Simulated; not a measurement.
# What PBE and r²SCAN cost for Ca3Tl2Se

The system is a crystal of composition Ca3Tl2Se. A run at the r²SCAN level (6 atoms, 6×6×6 k mesh) took 27 s, on 1 thread of an Intel Xeon at 2.7 GHz.

Cell: 6 atoms, space group R-3m, edges of 5.783 Å, angles of 79.9°, 30.90 Å³ per atom. Single points with forces and stress, run with an electronic-structure code. Settings: a 6×6×6 k mesh; no spin polarisation.

| Method | Basis | Gap (eV) | Pressure (GPa) | Largest force (eV/Å) | Wall time | Hardware |
| --- | --- | --- | --- | --- | --- | --- |
| PBE | PAW, 420 eV | 0.08 | 0.0 | 0.018 | 3.9 s | 4 threads, Intel Xeon at 2.7 GHz |
| r²SCAN | PAW, 500 eV | 0.12 | −0.9 | 0.176 | 27 s | 1 thread, Intel Xeon at 2.7 GHz |

No ratio is drawn from the two times, since the runs differ in hardware and settings.

The r²SCAN run was launched with `dft run input.yaml --threads 1 --pin off --max-ram 2560MiB --backend cpu --events-out ev --progress --plain --runs-dir out`.

Each time is the wall time of a single run on a shared host, where other jobs can slow it. The times of the program are those of a development build of December 2026. Gaps are read on the k mesh, which can miss the band edges. The results hold for the settings shown, and need not be converged.
